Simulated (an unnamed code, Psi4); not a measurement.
What PBE and CCSD(T) cost for Li2H2O2

Li2H2O2 has 6 atoms, and is taken here with a charge of +1 and with spin multiplicity 2. A run at the CCSD(T)/def2-TZVPP level (128 basis functions) took 23 s in the unnamed code, on 4 threads of an Arm Neoverse V2, building on an earlier run.

Neighbour distances: Li–O 1.76 Å, Li–Li 2.24 Å, O–H 0.95 Å. Single points, run with the unnamed code. Settings: unrestricted. Each run used 4 threads of an Arm Neoverse V2.

Method     Basis                       Energy (hartree)  Correlation energy (hartree)  Wall time  Notes
PBE-D4     def2-TZVP (102 functions)   −166.39407        –                             0.80 s     no search from other starts; started from an earlier run
r²SCAN-D4  def2-TZVP (102 functions)   −166.51236        –                             1.6 s      no search from other starts; started from an earlier run
PBE0-D4    def2-TZVP (102 functions)   −166.38630        –                             1.3 s
CCSD(T)    def2-TZVPP (128 functions)  −166.28179        −0.57007                      23 s       2 frozen orbitals; no search from other starts; started from an earlier run

No ratio to PBE-D4/def2-TZVP is drawn for r²SCAN-D4/def2-TZVP, PBE0-D4/def2-TZVP or CCSD(T)/def2-TZVPP, because of different settings or a start from an earlier run. The T1 diagnostic reaches 0.066, so coupled cluster is less dependable here than usual.

Another geometry was used too. Neighbour distances: Li–O 1.75 Å, Li–Li 2.24 Å, O–H 0.95 to 0.96 Å. Single points, run with Psi4 1.11. Settings: aug-cc-pVDZ (110 functions); unrestricted.

Method      Energy (hartree)  Correlation energy (hartree)  Hardware                                                     Notes
revPBE      −166.50359        –                             1 thread, Intel Xeon Platinum 8275CL (Skylake/Cascade Lake)
r²SCAN      −166.46978        –                             1 thread, Intel Xeon Platinum 8275CL (Skylake/Cascade Lake)
ωB97M-V     −166.47365        –                             1 thread, Intel Xeon Platinum 8275CL (Skylake/Cascade Lake)
DSD-PBEP86  −166.21065        –                             1 thread, Intel Xeon at 2.7 GHz                              2 frozen orbitals; density fitting for correlation
MP3         −166.08824        −0.44106                      1 thread, Intel Xeon at 2.7 GHz                              2 frozen orbitals

The CCSD(T)/def2-TZVPP run was launched with:
    dft run in.yaml --threads 4 --pin off --events-out ev --progress --plain --max-ram 3916MiB

Each time is the wall time of a single run on a host shared with other jobs, which makes it rough. The unnamed code was a development build of December 2026, and later builds may differ in speed. Unless noted, its times include a search for a lower state from other starts. Results belong to these settings; their convergence is not shown here.
